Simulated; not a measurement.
# Ba3As2: results and run times by method

The system is a crystal of composition Ba3As2. A run at the r²SCAN level (10 atoms, 6×6×6 k mesh) finished in 2.6 min, on 1 thread of an Intel Xeon Platinum 8259CL (Cascade Lake). Every run below took under five minutes.

Cell: 10 atoms, space group R-3c, edges of 8.769 Å, angles of 56.9°, 44.28 Å³ per atom. Single points with forces and stress, computed with an electronic-structure code. Settings: a 6×6×6 k mesh; no spin polarisation. Each run used 1 thread of an Intel Xeon Platinum 8259CL (Cascade Lake).

| Method | Basis | Gap (eV) | Pressure (GPa) | Largest force (eV/Å) | Wall time | Notes |
| --- | --- | --- | --- | --- | --- | --- |
| PBE | PAW, 420 eV | 0.69 | 0.0 | 0.006 | 3.7 min | also DOS, populations and fields on a grid |
| r²SCAN | PAW, 500 eV | 1.02 | −0.1 | 0.013 | 2.6 min |  |

No cost ratio is given, since the runs differ in settings.

The r²SCAN run was launched with `dft run input.yaml --threads 1 --pin off --max-ram 2560MiB --backend cpu --events-out ev --progress --plain --runs-dir out`.

Each time is the wall time of a single run on a shared host, where other jobs can slow it. The program was a development build of December 2026, and later builds may differ in speed. Gaps are read on the k mesh, which can miss the band edges. Results belong to these settings; their convergence is not shown here.
